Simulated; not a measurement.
# The cost of calculations on C2H7ClSi3

C2H7ClSi3 (SMILES C#C[Si]([SiH3])([SiH3])Cl) has 13 atoms, and is taken here as neutral and with spin multiplicity 1. A run at the CCSD(T)/def2-SVP level (135 basis functions) finished in 12 s, on 2 threads of an Intel Xeon 6975P-C (Granite Rapids). Every run below took under a minute.

Neighbour distances include: Si–Cl 2.09 Å, Si–Si 2.34 Å, Si–C 1.83 Å, C–C 1.22 Å. Single points, computed with an electronic-structure code. Each run used 2 threads of an Intel Xeon 6975P-C (Granite Rapids).

| Method | Basis | Energy (hartree) | Correlation energy (hartree) | Wall time | Notes |
| --- | --- | --- | --- | --- | --- |
| MP2 | def2-TZVPP (328 functions) | −1407.03495 | −0.85772 | 14 s | 22 frozen orbitals |
| CCSD(T) | def2-SVP (135 functions) | −1406.39969 | −0.77856 | 12 s | 22 frozen orbitals |

No ratio is drawn from the two times, since the runs differ in settings.

Another geometry was used too. Neighbour distances include: Si–Cl 2.08 Å, Si–Si 2.33 Å, Si–C 1.86 Å, C–C 1.20 Å. Single point, run with an electronic-structure code. Settings: def2-SVP (135 functions); no search from other starts. r²SCAN-D4 took 1.7 s on 2 threads of an Intel Xeon 6975P-C (Granite Rapids). Result: energy −1408.44326 hartree, HOMO–LUMO gap 5.12 eV.

The CCSD(T)/def2-SVP run was launched with `dft run input.yaml --threads 2 --pin off --max-ram 5220MiB --events-out events.jsonl --progress --plain --runs-dir runs`.

Each time is the wall time of a single run on a shared host, where other jobs can slow it. The program was a development build of December 2026, and later builds may differ in speed. Unless noted, its times include a search for a lower state from other starts. Results belong to these settings; their convergence is not shown here.
